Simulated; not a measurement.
# CH2Pd at 13 levels of theory: results, times and hardware

CH2Pd has 4 atoms, and is taken here as neutral and with spin multiplicity 1. A run at the CCSDT(Q)/def2-SVP level (55 basis functions) needed 46 s, on 1 thread of an Arm Neoverse V2. Every run below took under a minute.

Neighbour distances: Pd–C 1.83 Å, C–H 1.10 Å. Single points, run with an electronic-structure code. Settings: def2-SVP (55 functions); core potential. Each run used 1 thread of an Arm Neoverse V2.

| Method | Energy (hartree) | Correlation energy (hartree) | Dipole (D) | Wall time | Notes |
| --- | --- | --- | --- | --- | --- |
| PBE | −167.03300 | – | – | 13 s | unrestricted |
| revPBE | −167.12253 | – | – | 12 s | unrestricted |
| r²SCAN | −167.07952 | – | 0.18 | 35 s | unrestricted; also forces |
| HF | −165.91636 | – | – | 6.0 s | unrestricted |
| B3LYP | −167.10829 | – | – | 5.0 s | unrestricted |
| CAM-B3LYP | −166.98593 | – | – | 15 s | unrestricted |
| PBE0 | −166.99413 | – | 0.32 | 10 s | unrestricted; also forces |
| B2PLYP | −166.78163 | – | – | 39 s | 5 frozen orbitals; unrestricted |
| MP2 | −166.26943 | −0.35308 | – | 5.5 s | 5 frozen orbitals; unrestricted |
| RPA@PBE | −166.46478 | −0.61430 | – | 17 s | 5 frozen orbitals; unrestricted |
| MRCISD+Q(8,8) | −166.31161 | – | – | 12 s | frozen core |
| CCSD(T) | −166.31985 | −0.43365 | – | 6.0 s | 5 frozen orbitals; also forces |
| CCSDT(Q) | −166.32031 | −0.43411 | – | 46 s | 5 frozen orbitals |

On like hardware and at like settings, CCSDT(Q) took about 3.8 times as long as MRCISD+Q(8,8). No ratio to MRCISD+Q(8,8) is drawn for CCSD(T), since the runs differ in settings. ⟨S²⟩ of the unrestricted determinant reaches 1.04, against 0.00 for a pure spin state. CCSDT(Q) lies 0.46 millihartree below CCSD(T). The T1 diagnostic reaches 0.047, so coupled cluster is less dependable here than usual.

The CCSDT(Q) run was launched with `dft run in.yaml --threads 1 --pin off --events-out ev --progress --plain --max-ram 2393MiB`.

Times are wall-clock times, each measured once on a host shared with other jobs, which makes it rough. The program was a development build of December 2026, and later builds may differ in speed. Unless noted, its times include a search for a lower state from other starts. Results belong to these settings; their convergence is not shown here.
